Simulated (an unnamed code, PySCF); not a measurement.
# The cost of calculations on C2H8GeO3

C2H8GeO3 (SMILES CC(O)(O)[O][GeH3]) has 14 atoms, and is taken here as neutral and with spin multiplicity 1.

Neighbour distances include: Ge–O 1.78 Å, C–O 1.37 to 1.42 Å, C–C 1.53 Å, Ge–H 1.49 to 1.50 Å. Single points, computed with the unnamed code. Hardware for each run: 2 threads of an Arm Neoverse V1.

| Method | Basis | Energy (hartree) | HOMO–LUMO gap (eV) | Wall time | Notes |
| --- | --- | --- | --- | --- | --- |
| r²SCAN-D4 | def2-SVP (142 functions) | −2383.06247 | 6.95 | 3.3 s | no search from other starts |
| HF | STO-3G (51 functions) | −2352.78347 | – | 0.38 s |  |

No ratio is drawn from the two times, since the runs differ in settings.

Another geometry was used too. Neighbour distances include: Ge–O 1.81 Å, C–O 1.38 to 1.41 Å, C–C 1.52 Å, Ge–H 1.53 to 1.54 Å. NMR calculation with field gradients, computed with PySCF 2.14.0 (with in-house routines). Settings: pcSseg-1 (166 functions); density fitting; PBE0. Result: mean C shielding 114.5 ppm, mean H shielding 28.44 ppm, HOMO–LUMO gap 8.56 eV.

The r²SCAN-D4/def2-SVP run was launched with `dft run input.yaml --threads 2 --pin off --max-ram 6090MiB --events-out events.jsonl --progress --plain --runs-dir runs`.

Each time is the wall time of a single run on a shared host, where other jobs can slow it. The times of the unnamed code are those of a development build of December 2026. Unless noted, its times include a search for a lower state from other starts. Results belong to these settings; their convergence is not shown here.
